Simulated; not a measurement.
# What PBE and PBE0 cost for Hg2S2

Hg2S2 has 4 atoms, and is taken here with a charge of +1 and with spin multiplicity 2. A run at the PBE0-D4/def2-TZVP level (160 basis functions) needed 12 s, on 4 threads of an Arm Neoverse V2, building on an earlier run.

Neighbour distances: Hg–Hg 2.89 Å, Hg–S 2.52 Å. Single points, computed with an electronic-structure code. Settings: def2-TZVP (160 functions); unrestricted; no search from other starts; core potential; started from an earlier run. Hardware for each run: 4 threads of an Arm Neoverse V2.

| Method | Energy (hartree) | Wall time |
| --- | --- | --- |
| PBE-D4 | −1102.82865 | 4.2 s |
| r²SCAN-D4 | −1103.16126 | 23 s |
| PBE0-D4 | −1102.79220 | 12 s |

No ratio to PBE-D4 is drawn for r²SCAN-D4 or PBE0-D4, because of a start from an earlier run.

The PBE0-D4 run was launched with `dft run in.yaml --threads 4 --pin off --events-out ev --progress --plain --max-ram 3916MiB`.

Each time is the wall time of a single run on a host shared with other jobs, which makes it rough. The program was a development build of December 2026, and later builds may differ in speed. The results hold for the settings shown, and need not be converged.
